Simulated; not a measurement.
# What PBE and CCSD(T) cost for C9H16

C9H16 has 25 atoms, and is taken here as neutral and with spin multiplicity 1. A run at the CCSD(T)/def2-TZVPP level (503 basis functions) took 3.0 min, on one NVIDIA H100 GPU and 2 threads of an AMD EPYC 7R13 (Zen 3), building on an earlier run. Every run below took under five minutes.

Neighbour distances: C–C 1.54 to 1.56 Å, C–H 1.11 Å. Single points, run with an electronic-structure code. Each run used one NVIDIA H100 GPU and 2 threads of an AMD EPYC 7R13 (Zen 3).

| Method | Basis | Energy (hartree) | Correlation energy (hartree) | HOMO–LUMO gap (eV) | Dipole (D) | Wall time | Notes |
| --- | --- | --- | --- | --- | --- | --- | --- |
| PBE-D4 | def2-TZVP (375 functions) | −352.24981 | – | 6.65 | 0.11 | 3.8 s | no search from other starts; started from an earlier run; also forces |
| revPBE-D4 | def2-TZVP (375 functions) | −352.68703 | – | 6.69 | – | 3.2 s | no search from other starts; started from an earlier run |
| r²SCAN-D4 | def2-TZVP (375 functions) | −352.50848 | – | 7.53 | – | 3.1 s | no search from other starts; started from an earlier run |
| HF | STO-3G (61 functions) | −346.05642 | – | 24.64 | – | 1.7 s | no search from other starts |
| PBE0-D4 | def2-TZVP (375 functions) | −352.31363 | – | 8.73 | – | 3.0 s | no search from other starts; started from an earlier run |
| r²SCAN0-D4 | def2-TZVP (375 functions) | −352.48585 | – | 9.31 | – | 3.3 s | no search from other starts; started from an earlier run |
| B2GP-PLYP | 6-31G (113 functions) | −351.78912 | – | – | – | 3.5 s | 9 frozen orbitals |
| MP2 | def2-TZVP (375 functions) | −351.75313 | −1.50745 | – | – | 2.6 s | 9 frozen orbitals; no search from other starts; started from an earlier run |
| RPA@PBE | def2-TZVP (375 functions) | −352.64665 | −2.48396 | – | – | 4.5 s | 9 frozen orbitals; no search from other starts; started from an earlier run |
| CCSD(T) | def2-TZVPP (503 functions) | −351.95117 | −1.70048 | – | – | 3.0 min | 9 frozen orbitals; no search from other starts; started from an earlier run |

No ratio to PBE-D4/def2-TZVP is drawn for the higher levels, since the runs differ in settings.

The CCSD(T)/def2-TZVPP run was launched with `dft run in.yaml --threads 2 --pin off --events-out ev --progress --plain --max-ram 22528MiB --backend cuda --devices 0, --max-vram 18GiB`.

Times are wall-clock times, each measured once on a host shared with other jobs, which makes it rough. Other jobs may have used the GPU too. The program was a development build of December 2026, and later builds may differ in speed. Unless noted, its times include a search for a lower state from other starts. The results hold for the settings shown, and need not be converged.
